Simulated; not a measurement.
# BSiPNH8: results and run times by method

BSiPNH8 (SMILES [SiH2]=[NH+][BH2-][PH3+]) has 12 atoms, and is taken here with a charge of +1 and with spin multiplicity 1. A run at the r²SCAN-D4/def2-SVP level (104 basis functions) took 1.8 s, on 2 threads of an Intel Xeon Platinum 8259CL (Cascade Lake). Every run below took under ten seconds.

Neighbour distances include: Si–N 1.66 Å, B–P 1.93 Å, B–N 1.58 Å, P–H 1.37 to 1.38 Å. Single points, computed with an electronic-structure code. Hardware for each run: 2 threads of an Intel Xeon Platinum 8259CL (Cascade Lake).

| Method | Basis | Energy (hartree) | HOMO–LUMO gap (eV) | Wall time | Notes |
| --- | --- | --- | --- | --- | --- |
| r²SCAN-D4 | def2-SVP (104 functions) | −714.63530 | 3.67 | 1.8 s | no search from other starts |
| HF | STO-3G (36 functions) | −705.15642 | – | 0.24 s |  |

No ratio is drawn from the two times, since the runs differ in settings.

The r²SCAN-D4/def2-SVP run was launched with `dft run input.yaml --threads 2 --pin off --max-ram 4350MiB --events-out events.jsonl --progress --plain --runs-dir runs`.

Each time is the wall time of a single run on a shared host, where other jobs can slow it. The times of the program are those of a development build of December 2026. Unless noted, its times include a search for a lower state from other starts. The results hold for the settings shown, and need not be converged.
